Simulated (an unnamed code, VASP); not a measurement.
# What r²SCAN cost for ZrSnO3

The system is a crystal of composition ZrSnO3. A relaxation of the atoms at the r²SCAN level (5 atoms, 6×6×6 k mesh) finished in 2.3 min in the unnamed code, on 2 threads of an Arm Neoverse V2, building on an earlier run.

Starting cell: 5 atoms, space group Amm2, edges of 4.029, 4.029 and 3.997 Å, angles of 90°, 90° and 90.1°, 12.98 Å³ per atom. Relaxation of the atoms, computed with the unnamed code. Further output: DOS, Bader charges, populations and fields on a grid. Settings: plane waves to 500 eV with PAW; a 6×6×6 k mesh; no spin polarisation; started from an earlier run. r²SCAN took 2.3 min on 2 threads of an Arm Neoverse V2. Result: gap 2.31 eV.

Another cell: 5 atoms, space group Amm2, edges of 4.124, 4.124 and 4.091 Å, angles of 90°, 90° and 90.1°, 13.91 Å³ per atom. Single point with forces, stress, populations and fields on a grid, computed with VASP 6.6.1. Settings: plane waves to 600 eV with PAW (O, Sn_d, Zr_sv); a 5×5×5 k mesh; noncollinear spin; PBE+SOC. Result: pressure 8.9 GPa, largest force 0.057 eV/Å.

The r²SCAN run was launched with `dft run input.yaml --threads 2 --pin off --max-ram 2560MiB --backend cpu --events-out ev --progress --plain --runs-dir out`.

Times are wall-clock times, each measured once on a shared host, where other jobs can slow it. The times of the unnamed code are those of a development build of December 2026. Gaps are read on the k mesh, which can miss the band edges. Results belong to these settings; their convergence is not shown here.
